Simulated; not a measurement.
Timings for C5H6OS2: HF and r²SCAN

C5H6OS2 (SMILES CSC=C1SCC1=O) has 14 atoms, and is taken here as neutral and with spin multiplicity 1. A run at the r²SCAN-D4/def2-SVP level (150 basis functions) took 2.3 s, on 4 threads of an Arm Neoverse V1.

Neighbour distances: C–S 1.73 to 1.83 Å, C–O 1.20 Å, C–C 1.34 to 1.52 Å, C–H 1.08 to 1.09 Å. Single points, run with an electronic-structure code. Each run used 4 threads of an Arm Neoverse V1.

Method     Basis                     Energy (hartree)  Wall time  Notes
r²SCAN-D4  def2-SVP (150 functions)  −1065.06169       2.3 s      no search from other starts
HF         STO-3G (54 functions)     −1050.66841       0.24 s

No cost ratio is given, since the runs differ in settings.

The r²SCAN-D4/def2-SVP run was launched with:
    dft run input.yaml --threads 4 --pin off --max-ram 7830MiB --events-out events.jsonl --progress --plain --runs-dir runs

Each time is the wall time of a single run on a host shared with other jobs, which makes it rough. The program was a development build of December 2026, and later builds may differ in speed. Unless noted, its times include a search for a lower state from other starts. The results hold for the settings shown, and need not be converged.
